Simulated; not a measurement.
# Ga2O3 at 8 levels of theory: results, times and hardware

Ga2O3 has 5 atoms, and is taken here with a charge of −1 and with spin multiplicity 4, which need not be its ground state. A run at the CCSD(T)/def2-SVPD level (145 basis functions) took 3.0 min, on 4 threads of an Arm Neoverse V2, building on an earlier run. Every run below took under five minutes.

Neighbour distances: Ga–Ga 2.60 Å, Ga–O 1.82 to 1.95 Å. Single points, run with an electronic-structure code. Settings: unrestricted; no search from other starts. Each one ran with 4 threads of an Arm Neoverse V2.

| Method | Basis | Energy (hartree) | Correlation energy (hartree) | Wall time | Notes |
| --- | --- | --- | --- | --- | --- |
| PBE-D4 | def2-TZVPD (228 functions) | −4074.71902 | – | 11 s | started from an earlier run |
| r²SCAN-D4 | def2-TZVPD (228 functions) | −4075.40120 | – | 30 s | started from an earlier run |
| HF | STO-3G (51 functions) | −4023.45804 | – | 2.4 s |  |
| PBE0-D4 | def2-TZVPD (228 functions) | −4074.77327 | – | 21 s | started from an earlier run |
| r²SCANh-D4 | def2-TZVPD (228 functions) | −4075.36046 | – | 41 s | started from an earlier run |
| ωB97X-V | def2-TZVPD (228 functions) | −4075.07128 | – | 47 s | started from an earlier run |
| MP2 | def2-TZVPD (228 functions) | −4072.33625 | −1.10286 | 9.0 s | 21 frozen orbitals; started from an earlier run |
| CCSD(T) | def2-SVPD (145 functions) | −4071.44939 | −0.98025 | 3.0 min | 21 frozen orbitals; started from an earlier run |

No ratio to PBE-D4/def2-TZVPD is drawn for the higher levels, because of different settings or a start from an earlier run. The highest filled level lies above zero in at least one run, where the extra charge is then held only by the finite basis.

The CCSD(T)/def2-SVPD run was launched with `dft run in.yaml --threads 4 --pin off --events-out ev --progress --plain --max-ram 4787MiB`.

Times are wall-clock times, each measured once on a host shared with other jobs, which makes it rough. The times of the program are those of a development build of December 2026. The results hold for the settings shown, and need not be converged.
